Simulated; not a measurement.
# La3Te4 at 3 levels of theory: results, times and hardware

The system is a crystal of composition La3Te4. A relaxation of cell and atoms at the r²SCAN level (14 atoms, 6×6×6 k mesh) finished in 71 s, on 8 threads of an Intel Xeon 6975P-C (Granite Rapids). Every run below took under five minutes.

Starting cell: 14 atoms, space group I-43d, edges of 8.391 Å, angles of 109.5°, 32.49 Å³ per atom. Relaxations of cell and atoms, computed with an electronic-structure code. Settings: a 6×6×6 k mesh; no spin polarisation. Each run used 8 threads of an Intel Xeon 6975P-C (Granite Rapids).
- PBE-D3(BJ) (plane waves to 420 eV with PAW): 49 s; relaxed volume 31.10 Å³/atom, no gap
- PBEsol (plane waves to 420 eV with PAW): 48 s; relaxed volume 30.86 Å³/atom, no gap
- r²SCAN (plane waves to 500 eV with PAW): 71 s; relaxed volume 32.76 Å³/atom, no gap

No ratio to PBE-D3(BJ) is drawn for r²SCAN, since the runs differ in settings.

The r²SCAN run was launched with `dft run input.yaml --threads 8 --pin off --max-ram 22528MiB --backend cpu --events-out ev --progress --plain --runs-dir out`.

Each time is the wall time of a single run on a host shared with other jobs, which makes it rough. The program was a development build of December 2026, and later builds may differ in speed. The results hold for the settings shown, and need not be converged.
